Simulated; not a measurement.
# C28H16O7 at 2 levels of theory: results, times and hardware

C28H16O7 has 51 atoms, and is taken here with a charge of +1 and with spin multiplicity 2. A run at the PBE0-D4/def2-SVP level (570 basis functions) took 9.6 s, on one NVIDIA H100 GPU and 2 threads of an AMD EPYC 7R13 (Zen 3).

Neighbour distances: C–O 1.36 to 1.37 Å, C–C 1.38 to 1.44 Å, C–H 1.09 to 1.10 Å. Single points, computed with an electronic-structure code. Settings: def2-SVP (570 functions); unrestricted; no search from other starts; density fitting. Hardware for each run: one NVIDIA H100 GPU and 2 threads of an AMD EPYC 7R13 (Zen 3).
- PBE-D4 (started from an earlier run): 6.5 s; energy −1599.95632 hartree
- PBE0-D4: 9.6 s; energy −1599.97387 hartree

No ratio is drawn from the two times, since the runs differ in settings.

The PBE0-D4 run was launched with `dft run in.yaml --threads 2 --pin off --events-out ev --progress --plain --max-ram 22528MiB --backend cuda --devices 0, --max-vram 18GiB`.

Times are wall-clock times, each measured once on a host shared with other jobs, which makes it rough. Other jobs may have used the GPU too. The program was a development build of December 2026, and later builds may differ in speed. Results belong to these settings; their convergence is not shown here.
